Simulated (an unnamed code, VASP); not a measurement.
# Nb10: results and run times by method

The system is an interface cell of composition Nb10. A relaxation of the atoms and part of the cell at the r²SCAN level (10 atoms, 9×9×5 k mesh) finished in 5.0 min in the unnamed code, on 4 threads of an AMD EPYC 7R43 (Zen 3).

Starting cell: 10 atoms, edges of 4.674, 4.674 and 11.933 Å, angles of 90°, 90° and 120°. Relaxation of the atoms and part of the cell, run with the unnamed code. Settings: plane waves to 500 eV with PAW (an earlier set); a 9×9×5 k mesh; no spin polarisation. r²SCAN took 5.0 min on 4 threads of an AMD EPYC 7R43 (Zen 3). Result: no gap.

Another structure of this composition: 10 atoms, edges of 2.867, 4.683 and 13.569 Å, angles of 90°. Single point with forces and stress, run with VASP 6.6.1. Settings: plane waves to 400 eV with PAW (Nb_sv); a 12×8×5 k mesh; no spin polarisation; PBE. Result: no gap.

The r²SCAN run was launched with `dft run input.yaml --threads 4 --pin off --max-ram 10240MiB --backend cpu --events-out ev --progress --plain --runs-dir out`.

Times are wall-clock times, each measured once on a host shared with other jobs, which makes it rough. The times of the unnamed code are those of a development build of December 2026. Results belong to these settings; their convergence is not shown here.
